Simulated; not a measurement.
# C3H7BSi at 11 levels of theory: results, times and hardware

C3H7BSi (SMILES [SiH3]CC1=CB1) has 12 atoms, and is taken here as neutral and with spin multiplicity 1. A run at the CCSD(T)/def2-TZVPP level (264 basis functions) needed 2.3 min, on 4 threads of an Arm Neoverse V2.

Neighbour distances include: Si–C 1.89 Å, C–C 1.35 to 1.46 Å, B–C 1.46 to 1.47 Å, Si–H 1.48 to 1.49 Å. Single points, run with an electronic-structure code. Hardware for each run: 4 threads of an Arm Neoverse V2.

| Method | Basis | Energy (hartree) | Correlation energy (hartree) | HOMO–LUMO gap (eV) | Dipole (D) | Wall time | Notes |
| --- | --- | --- | --- | --- | --- | --- | --- |
| LDA | def2-TZVPP (264 functions) | −430.29910 | – | 5.14 | – | 1.4 s |  |
| revPBE-D4 | def2-TZVPP (264 functions) | −432.79514 | – | 5.31 | – | 2.3 s |  |
| B97M-V | def2-TZVPP (264 functions) | −432.81712 | – | 6.01 | – | 10 s |  |
| r²SCAN-D4 | def2-TZVPP (264 functions) | −432.75335 | – | 5.83 | 1.58 | 5.5 s | also forces |
| BHLYP-D4 | def2-TZVPP (264 functions) | −432.79740 | – | 10.03 | – | 3.2 s |  |
| HSE06-D4 | def2-TZVPP (264 functions) | −432.55524 | – | 6.85 | – | 3.2 s |  |
| PBE0-D4 | def2-TZVPP (264 functions) | −432.57180 | – | 7.64 | – | 3.1 s |  |
| PBE-QIDH | def2-TZVPP (264 functions) | −432.45468 | – | – | – | 6.0 s | 9 frozen orbitals |
| MP2 | def2-QZVPP (508 functions) | −432.06409 | −0.74360 | – | – | 25 s | 9 frozen orbitals |
| RPA@PBE | def2-TZVPP (264 functions) | −432.46565 | −1.21117 | – | – | 5.5 s | 9 frozen orbitals |
| CCSD(T) | def2-TZVPP (264 functions) | −432.08557 | −0.78035 | – | – | 2.3 min | 9 frozen orbitals |

At the same numerical settings on the same kind of machine, PBE-QIDH/def2-TZVPP took about 4.4 times as long as LDA/def2-TZVPP, RPA@PBE/def2-TZVPP about 4.1 times and CCSD(T)/def2-TZVPP about 100 times. No ratio to LDA/def2-TZVPP is drawn for r²SCAN-D4/def2-TZVPP or MP2/def2-QZVPP, since the runs differ in settings.

The CCSD(T)/def2-TZVPP run was launched with `dft run in.yaml --threads 4 --pin off --events-out ev --progress --plain --max-ram 10444MiB`.

Each time is the wall time of a single run on a shared host, where other jobs can slow it. The program was a development build of December 2026, and later builds may differ in speed. Unless noted, its times include a search for a lower state from other starts. The results hold for the settings shown, and need not be converged.
